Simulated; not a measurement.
# How long does CCSDT(Q) take for CH3Zr?

CH3Zr has 5 atoms, and is taken here with a charge of +1 and with spin multiplicity 1. A run at the CCSDT(Q)/def2-SVP level (60 basis functions) needed 88 s, on 1 thread of an Arm Neoverse V1. Every run below took under five minutes.

Neighbour distances: Zr–C 1.97 Å, Zr–H 2.15 to 2.19 Å, C–H 1.08 to 1.19 Å. The geometry need not be a minimum. Single points, computed with an electronic-structure code. Settings: def2-SVP (60 functions); core potential. Hardware for each run: 1 thread of an Arm Neoverse V1.

| Method | Energy (hartree) | Correlation energy (hartree) | Wall time | Notes |
| --- | --- | --- | --- | --- |
| BLYP | −86.49650 | – | 20 s | unrestricted |
| PBE | −86.50186 | – | 15 s | unrestricted |
| r²SCAN | −86.54654 | – | 35 s | unrestricted; also forces |
| HF | −85.78398 | – | 6.0 s | unrestricted |
| B3LYP | −86.56739 | – | 16 s | unrestricted |
| PBE0 | −86.48777 | – | 22 s | unrestricted; also forces |
| ωB97M-V | −86.43280 | – | 97 s | unrestricted; also forces |
| B2PLYP | −86.33753 | – | 31 s | 5 frozen orbitals; unrestricted |
| MP2 | −85.96424 | −0.21427 | 2.3 s | 5 frozen orbitals |
| RPA@PBE | −86.13184 | −0.37151 | 23 s | 5 frozen orbitals; unrestricted |
| SC-NEVPT2(8,8) | −85.95889 | – | 8.0 s | frozen core |
| CCSD(T) | −86.00637 | −0.25639 | 7.0 s | 5 frozen orbitals; also forces |
| CCSDT(Q) | −86.00902 | −0.25904 | 88 s | 5 frozen orbitals |

With matching settings and hardware, CCSDT(Q) took about 11 times as long as SC-NEVPT2(8,8). No ratio to SC-NEVPT2(8,8) is drawn for CCSD(T), since the runs differ in settings. ⟨S²⟩ of the unrestricted determinant reaches 1.00, against 0.00 for a pure spin state. CCSDT(Q) lies 2.65 millihartree below CCSD(T).

The CCSDT(Q) run was launched with `dft run in.yaml --threads 1 --pin off --events-out ev --progress --plain --max-ram 2393MiB`.

Each time is the wall time of a single run on a shared host, where other jobs can slow it. The program was a development build of December 2026, and later builds may differ in speed. Unless noted, its times include a search for a lower state from other starts. The results hold for the settings shown, and need not be converged.
